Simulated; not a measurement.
# InAlNH4F: results and run times by method

InAlNH4F (SMILES [NH2][In+][AlH2-][F]) has 8 atoms, and is taken here as neutral and with spin multiplicity 1. A run at the r²SCAN-D4/def2-SVP level (92 basis functions) finished in 1.3 s, on 1 thread of an Intel Xeon 6975P-C (Granite Rapids). Every run below took under ten seconds.

Neighbour distances include: In–Al 2.88 Å, In–N 2.06 Å, Al–F 1.66 Å, Al–H 1.54 Å. Single points, run with an electronic-structure code. Hardware for each run: 1 thread of an Intel Xeon 6975P-C (Granite Rapids).

| Method | Basis | Energy (hartree) | HOMO–LUMO gap (eV) | Wall time | Notes |
| --- | --- | --- | --- | --- | --- |
| r²SCAN-D4 | def2-SVP (92 functions) | −589.40388 | 3.47 | 1.3 s | no search from other starts; core potential |
| HF | STO-3G (50 functions) | −6076.00450 | – | 0.42 s |  |

No ratio is drawn from the two times, since the runs differ in settings.

The r²SCAN-D4/def2-SVP run was launched with `dft run input.yaml --threads 1 --pin off --max-ram 2610MiB --events-out events.jsonl --progress --plain --runs-dir runs`.

Each time is the wall time of a single run on a shared host, where other jobs can slow it. The times of the program are those of a development build of December 2026. Unless noted, its times include a search for a lower state from other starts. The results hold for the settings shown, and need not be converged.
